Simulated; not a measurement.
# Timings for CH8Al2Si: HF and r²SCAN

CH8Al2Si has 12 atoms, and is taken here as neutral and with spin multiplicity 1. A run at the r²SCAN-D4/def2-SVP level (108 basis functions) needed 1.3 s, on 2 threads of an Intel Xeon 6975P-C (Granite Rapids). Every run below took under ten seconds.

Neighbour distances include: Al–Si 2.45 to 2.49 Å, Al–Al 2.72 Å, Al–C 2.01 Å, Si–H 1.50 to 1.51 Å. Single points, computed with an electronic-structure code. Each one ran with 2 threads of an Intel Xeon 6975P-C (Granite Rapids).
- r²SCAN-D4 (def2-SVP, 108 functions; no search from other starts): 1.3 s; energy −816.85194 hartree, HOMO–LUMO gap 3.73 eV
- HF (STO-3G, 40 functions): 0.14 s; energy −805.60332 hartree

No ratio is drawn from the two times, since the runs differ in settings.

The r²SCAN-D4/def2-SVP run was launched with `dft run input.yaml --threads 2 --pin off --max-ram 4350MiB --events-out events.jsonl --progress --plain --runs-dir runs`.

Each time is the wall time of a single run on a host shared with other jobs, which makes it rough. The times of the program are those of a development build of December 2026. Unless noted, its times include a search for a lower state from other starts. The results hold for the settings shown, and need not be converged.
